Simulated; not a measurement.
How long does r²SCAN take for W2Se?

The system is a crystal of composition W2Se. A run at the r²SCAN level (6 atoms, 12×12×4 k mesh) finished in 55 s, on 1 thread of an Intel Xeon at 2.7 GHz. Every run below took under five minutes.

Cell: 6 atoms, space group P6_3mc, edges of 3.181, 3.181 and 12.662 Å, angles of 90°, 90° and 120°, 18.49 Å³ per atom. Single points with forces and stress, computed with an electronic-structure code. Settings: a 12×12×4 k mesh; no spin polarisation. Each one ran with 1 thread of an Intel Xeon at 2.7 GHz.

Method  Basis        Gap (eV)  Pressure (GPa)  Largest force (eV/Å)  Wall time  Notes
PBE     PAW, 420 eV  none      0.0             0.001                 3.3 min    also bands on a path, DOS, Bader charges, populations and fields on a grid
r²SCAN  PAW, 500 eV  none      −2.4            0.529                 55 s

No cost ratio is given, since the runs differ in settings.

The r²SCAN run was launched with:
    dft run input.yaml --threads 1 --pin off --max-ram 2560MiB --backend cpu --events-out ev --progress --plain --runs-dir out

Each time is the wall time of a single run on a host shared with other jobs, which makes it rough. The times of the program are those of a development build of December 2026. The results hold for the settings shown, and need not be converged.
